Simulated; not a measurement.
# Timings for GaN: PBE, HSE06 and more

The system is a periodic cell of composition GaN. A run at the HSE06 level (96 atoms, 1×1×1 shifted k mesh) took 70 s, on one NVIDIA H100 GPU and 4 threads of an AMD EPYC 7R13 (Zen 3). Every run below took under five minutes.

Cell: 96 atoms, space group P6_3mc, edges of 11.150, 11.150 and 10.487 Å, angles of 90°, 90° and 120°, 11.76 Å³ per atom. Single points with forces, computed with an electronic-structure code. Settings: a 1×1×1 shifted k mesh; no spin polarisation. Each one ran with one NVIDIA H100 GPU and 4 threads of an AMD EPYC 7R13 (Zen 3).

| Method | Basis | Gap (eV) | Pressure (GPa) | Largest force (eV/Å) | Wall time | Notes |
| --- | --- | --- | --- | --- | --- | --- |
| PBE | PAW (an earlier set), 420 eV | 3.19 | – | 0.011 | 3.2 s |  |
| r²SCAN | PAW (an earlier set), 500 eV | 3.61 | −6.1 | 0.009 | 2.6 s | also stress |
| HSE06 | PAW (an earlier set), 420 eV | 4.45 | −6.1 | 0.018 | 70 s | also stress |

No ratio to PBE is drawn for r²SCAN or HSE06, since the runs differ in settings. The gap is 1.26 eV wider with HSE06 than with PBE.

Each time is the wall time of a single run on a shared host, where other jobs can slow it. Other jobs may have used the GPU too. The program was a development build of December 2026, and later builds may differ in speed. Gaps are read on the k mesh, which can miss the band edges. The results hold for the settings shown, and need not be converged.
